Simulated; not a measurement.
# The cost of calculations on La36CO53

The system is a supercell of composition La36CO53 with a charge of −1 per cell. A run at the HSE06 level (90 atoms, 1×1×1 k mesh) needed 34 min, on 8 threads of an Intel Xeon at 2.5 GHz (Skylake/Cascade Lake), building on an earlier run.

Cell: 90 atoms, edges of 11.822, 11.822 and 12.376 Å, angles of 90°, 90° and 120°, 16.64 Å³ per atom. Single points with forces, computed with an electronic-structure code. Settings: spin-polarised; total moment held. Each one ran with 8 threads of an Intel Xeon at 2.5 GHz (Skylake/Cascade Lake).

| Method | Basis | k mesh | Gap (eV) | Largest force (eV/Å) | Net moment (μB) | Wall time | Notes |
| --- | --- | --- | --- | --- | --- | --- | --- |
| PBE | PAW (an earlier set), 420 eV | 2×2×2 shifted | 0.55 | 0.040 | 1.00 | 9.0 min | started from an earlier run; also populations, field gradients and analysis of states |
| r²SCAN | PAW (an earlier set), 500 eV | 1×1×1 | 1.04 | 0.063 | 1.00 | 2.8 min |  |
| HSE06 | PAW (an earlier set), 420 eV | 1×1×1 | 1.79 | 0.171 | 1.00 | 34 min | started from an earlier run; also populations, field gradients and analysis of states |

No ratio to PBE is drawn for r²SCAN or HSE06, since the runs differ in settings.

The HSE06 run was launched with `dft run input.yaml --threads 8 --pin off --max-ram 19783MiB --backend cpu --events-out ev --progress --plain --runs-dir out`.

Each time is the wall time of a single run on a host shared with other jobs, which makes it rough. The times of the program are those of a development build of December 2026. With spin, its times can include a search for a lower state. Gaps lie between the cell's highest filled and lowest empty level on the k mesh. The results hold for the settings shown, and need not be converged.
